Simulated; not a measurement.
Timings for C2H3BF2O: PBE, CCSD(T) and more

C2H3BF2O (SMILES C=C(F)B(O)F) has 9 atoms, and is taken here as neutral and with spin multiplicity 1. A run at the CCSD(T)/def2-TZVPP level (228 basis functions) finished in 3.8 min, on 4 threads of an Arm Neoverse N1.

Neighbour distances include: C–F 1.35 Å, B–F 1.34 Å, B–O 1.34 Å, C–C 1.33 Å. Single points, computed with an electronic-structure code. Hardware for each run: 4 threads of an Arm Neoverse N1.

Method     Basis                       Energy (hartree)  Correlation energy (hartree)  HOMO–LUMO gap (eV)  Dipole (D)  Wall time  Notes
PBE-D4     def2-TZVPP (228 functions)  −377.63479        –                             4.61                1.45        3.6 s      also forces
r²SCAN-D4  def2-TZVPP (228 functions)  −377.86022        –                             5.05                1.49        6.0 s      also forces
B3LYP-D4   def2-TZVPP (228 functions)  −378.05693        –                             6.35                1.54        5.0 s      also forces
PBE0-D4    def2-TZVPP (228 functions)  −377.64351        –                             6.82                –           3.4 s
ωB97X-V    def2-TZVPP (228 functions)  −377.91575        –                             11.42               –           9.5 s
B2PLYP     def2-TZVPP (228 functions)  −377.79572        –                             –                   –           7.0 s      6 frozen orbitals
MP2        def2-QZVPP (432 functions)  −377.42530        −1.23249                      –                   –           30 s       6 frozen orbitals
CCSD(T)    def2-TZVPP (228 functions)  −377.37639        −1.20029                      –                   –           3.8 min    6 frozen orbitals

With matching settings and hardware, r²SCAN-D4/def2-TZVPP took about 1.7 times as long as PBE-D4/def2-TZVPP, and B3LYP-D4/def2-TZVPP about 1.4 times. No ratio to PBE-D4/def2-TZVPP is drawn for the other higher levels, since the runs differ in settings.

The CCSD(T)/def2-TZVPP run was launched with:
    dft run in.yaml --threads 4 --pin off --events-out ev --progress --plain --max-ram 10444MiB

Each time is the wall time of a single run on a shared host, where other jobs can slow it. The times of the program are those of a development build of December 2026. Unless noted, its times include a search for a lower state from other starts. The results hold for the settings shown, and need not be converged.
